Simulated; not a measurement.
# CBrO at 2 levels of theory: results, times and hardware

CBrO (SMILES [Br-].[C-]#[O+]) has 3 atoms, and is taken here with a charge of −1 and with spin multiplicity 1. A run at the r²SCAN-D4/def2-SVPD level (84 basis functions) finished in 4.5 s, on 2 threads of an AMD EPYC (Zen 3). Every run below took under ten seconds.

Neighbour distances: C–O 1.17 Å. No bond of normal length joins CO and Br, which come within 2.47 Å. Single points, computed with an electronic-structure code. Each one ran with 2 threads of an AMD EPYC (Zen 3).

| Method | Basis | Energy (hartree) | Wall time | Notes |
| --- | --- | --- | --- | --- |
| r²SCAN-D4 | def2-SVPD (84 functions) | −2687.08927 | 4.5 s | no search from other starts |
| HF | STO-3G (28 functions) | −2655.77416 | 0.82 s |  |

No ratio is drawn from the two times, since the runs differ in settings.

The r²SCAN-D4/def2-SVPD run was launched with `dft run input.yaml --threads 2 --pin off --max-ram 4350MiB --events-out events.jsonl --progress --plain --runs-dir runs`.

Each time is the wall time of a single run on a shared host, where other jobs can slow it. The times of the program are those of a development build of December 2026. Unless noted, its times include a search for a lower state from other starts. The results hold for the settings shown, and need not be converged.
